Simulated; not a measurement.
# La2HgTl at 2 levels of theory: results, times and hardware

The system is a crystal of composition La2HgTl. A relaxation of cell and atoms at the r²SCAN level (4 atoms, 10×10×10 k mesh) needed 79 s, on 1 thread of an Arm Neoverse V1. Every run below took under five minutes.

Starting cell: 4 atoms, space group Fm-3m, edges of 5.575 Å, angles of 60°, 30.62 Å³ per atom. Relaxations of cell and atoms, run with an electronic-structure code. Settings: a 10×10×10 k mesh; no spin polarisation.
- PBE (plane waves to 420 eV with PAW): 54 s on 1 thread of an Intel Xeon Platinum 8259CL (Cascade Lake); relaxed volume 31.08 Å³/atom, no gap
- r²SCAN (plane waves to 500 eV with PAW): 79 s on 1 thread of an Arm Neoverse V1; relaxed volume 30.75 Å³/atom, no gap

No cost ratio is given, since the runs differ in hardware and settings.

The r²SCAN run was launched with `dft run input.yaml --threads 1 --pin off --max-ram 2560MiB --backend cpu --events-out ev --progress --plain --runs-dir out`.

Times are wall-clock times, each measured once on a shared host, where other jobs can slow it. The times of the program are those of a development build of December 2026. The results hold for the settings shown, and need not be converged.
